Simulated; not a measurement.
# What HF and r²SCAN cost for C4H7F2NO

C4H7F2NO (SMILES NC(=O)CC(F)CF) has 15 atoms, and is taken here as neutral and with spin multiplicity 1. A run at the r²SCAN-D4/def2-SVP level (147 basis functions) finished in 2.1 s, on 4 threads of an Arm Neoverse V1. Every run below took under ten seconds.

Neighbour distances include: C–F 1.37 to 1.39 Å, C–O 1.21 Å, C–N 1.35 Å, C–C 1.53 Å. Single points, computed with an electronic-structure code. Each one ran with 4 threads of an Arm Neoverse V1.
- r²SCAN-D4 (def2-SVP, 147 functions; no search from other starts): 2.1 s; energy −485.70172 hartree
- HF (STO-3G, 47 functions): 0.22 s; energy −477.32494 hartree

No cost ratio is given, since the runs differ in settings.

The r²SCAN-D4/def2-SVP run was launched with `dft run input.yaml --threads 4 --pin off --max-ram 7830MiB --events-out events.jsonl --progress --plain --runs-dir runs`.

Times are wall-clock times, each measured once on a host shared with other jobs, which makes it rough. The times of the program are those of a development build of December 2026. Unless noted, its times include a search for a lower state from other starts. Results belong to these settings; their convergence is not shown here.
